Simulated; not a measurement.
# GaSiH4O2F at 2 levels of theory: results, times and hardware

GaSiH4O2F has 9 atoms, and is taken here as neutral and with spin multiplicity 3, which need not be its ground state. A run at the ωB97/ANO-RCC-VTZP level (223 basis functions) finished in 3.7 min, on 4 threads of an Intel Xeon Platinum 8488C (Sapphire Rapids). Every run below took under five minutes.

Neighbour distances include: Ga–Si 2.69 Å, Ga–O 1.90 to 2.29 Å, Si–F 1.57 Å, Si–O 1.52 to 1.69 Å. The geometry need not be a minimum. Single point, run with an electronic-structure code. Settings: STO-3G (46 functions); restricted open-shell. ωB97X took 11 s on 4 threads of an Intel Xeon Platinum 8488C (Sapphire Rapids). Result: energy −2437.50466 hartree.

Another geometry was used too. Neighbour distances include: Ga–Si 2.70 Å, Ga–O 1.81 to 2.33 Å, Si–F 1.63 Å, Si–O 1.48 to 1.72 Å. The geometry need not be a minimum. Single point with forces, run with an electronic-structure code. Settings: ANO-RCC-VTZP (223 functions); restricted open-shell. ωB97 took 3.7 min on 4 threads of an Intel Xeon Platinum 8488C (Sapphire Rapids). Result: energy −2487.08665 hartree, dipole 2.57 D.

The ωB97/ANO-RCC-VTZP run was launched with `dft run in.yaml --threads 4 --pin off --events-out ev --progress --plain --max-ram 10444MiB`.

Each time is the wall time of a single run on a host shared with other jobs, which makes it rough. The program was a development build of December 2026, and later builds may differ in speed. Unless noted, its times include a search for a lower state from other starts. The results hold for the settings shown, and need not be converged.
